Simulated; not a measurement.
# CH4GaO2 at 3 levels of theory: results, times and hardware

CH4GaO2 (SMILES OC[OH+][Ga]) has 8 atoms, and is taken here with a charge of +1 and with spin multiplicity 1. A run at the CCSD(T)/def2-TZVP level (165 basis functions) needed 52 s, on 2 threads of an Arm Neoverse V2. Every run below took under a minute.

Neighbour distances: Ga–O 2.20 Å, C–O 1.35 to 1.48 Å, O–H 0.97 Å, C–H 1.10 Å. Single points, run with an electronic-structure code. Hardware for each run: 2 threads of an Arm Neoverse V2.

| Method | Basis | Energy (hartree) | Wall time | Notes |
| --- | --- | --- | --- | --- |
| r²SCAN-D4 | def2-SVP (94 functions) | −2115.07577 | 1.3 s | no search from other starts |
| HF | STO-3G (37 functions) | −2088.08512 | 0.74 s |  |

No cost ratio is given, since the runs differ in settings.

Another geometry was used too. Neighbour distances: Ga–O 2.14 Å, C–O 1.35 to 1.48 Å, O–H 0.97 Å, C–H 1.10 Å. Single point, computed with an electronic-structure code. Settings: def2-TZVP (165 functions). CCSD(T) (12 frozen orbitals) took 52 s on 2 threads of an Arm Neoverse V2. Result: energy −2113.91899 hartree, correlation energy −0.87180 hartree.

The CCSD(T)/def2-TZVP run was launched with `dft run input.yaml --threads 2 --pin off --max-ram 4350MiB --events-out events.jsonl --progress --plain --runs-dir runs`.

Each time is the wall time of a single run on a host shared with other jobs, which makes it rough. The times of the program are those of a development build of December 2026. Unless noted, its times include a search for a lower state from other starts. The results hold for the settings shown, and need not be converged.
